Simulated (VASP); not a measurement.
# Li2PtF6: results and run times by method

The system is a crystal of composition Li2PtF6. A run at the r²SCAN level (18 atoms, 5×5×3 k mesh) took 9.4 min in VASP, with 1 MPI rank on an AMD EPYC 9R45 (Zen 5). Every run below took under ten minutes.

Cell: 18 atoms, space group P4_2/mnm, edges of 4.643, 4.643 and 9.123 Å, angles of 90°, 10.93 Å³ per atom. Single points with forces and stress, computed with VASP 6.6.1. Settings: plane waves to 520 eV with PAW (F, Li_sv, Pt); a 5×5×3 k mesh; no spin polarisation. Each one ran with 1 MPI rank on an AMD EPYC 9R45 (Zen 5).

| Method | Gap (eV) | Largest force (eV/Å) | Wall time | Notes |
| --- | --- | --- | --- | --- |
| PBE | 2.45 | 0.118 | 3.5 min |  |
| r²SCAN | 2.93 | 0.089 | 9.4 min | also field gradients |

No ratio is drawn from the two times, since the runs differ in settings. The gap is 0.48 eV wider with r²SCAN than with PBE. The time of r²SCAN includes a first step with PBE, which took 1.9 min.

Each step of the r²SCAN run was launched with `mpirun -np 1 vasp_std > vasp.out`.

Each time is the wall time of a single run on a host shared with other jobs, which makes it rough. Gaps are read on the k mesh, which can miss the band edges. Results belong to these settings; their convergence is not shown here.
